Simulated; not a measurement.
# What PBE and CCSD(T) cost for CH6OSeSi

CH6OSeSi (SMILES C[Se][SiH2]O) has 10 atoms, and is taken here as neutral and with spin multiplicity 1. A run at the CCSD(T)/def2-TZVPP level (236 basis functions) needed 2.0 min, on 4 threads of an Arm Neoverse V2. Every run below took under five minutes.

Neighbour distances include: Si–Se 2.25 Å, C–Se 1.96 Å, Si–O 1.65 Å, Si–H 1.48 to 1.49 Å. Single points, computed with an electronic-structure code. Each one ran with 4 threads of an Arm Neoverse V2.

| Method | Basis | Energy (hartree) | Correlation energy (hartree) | HOMO–LUMO gap (eV) | Dipole (D) | Wall time | Notes |
| --- | --- | --- | --- | --- | --- | --- | --- |
| PBE-D4 | def2-TZVPP (236 functions) | −2807.46922 | – | 4.65 | 2.26 | 2.0 s | also forces |
| r²SCAN-D4 | def2-TZVPP (236 functions) | −2808.01740 | – | 5.23 | 2.39 | 3.8 s | also forces |
| B3LYP-D4 | def2-TZVPP (236 functions) | −2808.19055 | – | 6.16 | 2.31 | 3.7 s | also forces |
| PBE0-D4 | def2-TZVPP (236 functions) | −2807.58416 | – | 6.65 | – | 2.5 s |  |
| ωB97X-V | def2-TZVPP (236 functions) | −2807.81174 | – | 10.96 | – | 6.5 s |  |
| B2PLYP | def2-TZVPP (236 functions) | −2807.52796 | – | – | – | 4.3 s | 16 frozen orbitals |
| MP2 | def2-QZVPP (453 functions) | −2806.36080 | −1.16312 | – | – | 17 s | 16 frozen orbitals |
| CCSD(T) | def2-TZVPP (236 functions) | −2806.01962 | −0.88427 | – | – | 2.0 min | 16 frozen orbitals |

At the same numerical settings on the same kind of machine, r²SCAN-D4/def2-TZVPP took about 1.8 times as long as PBE-D4/def2-TZVPP, and B3LYP-D4/def2-TZVPP about 1.8 times. No ratio to PBE-D4/def2-TZVPP is drawn for the other higher levels, since the runs differ in settings.

The CCSD(T)/def2-TZVPP run was launched with `dft run in.yaml --threads 4 --pin off --events-out ev --progress --plain --max-ram 10444MiB`.

Each time is the wall time of a single run on a shared host, where other jobs can slow it. The times of the program are those of a development build of December 2026. Unless noted, its times include a search for a lower state from other starts. The results hold for the settings shown, and need not be converged.
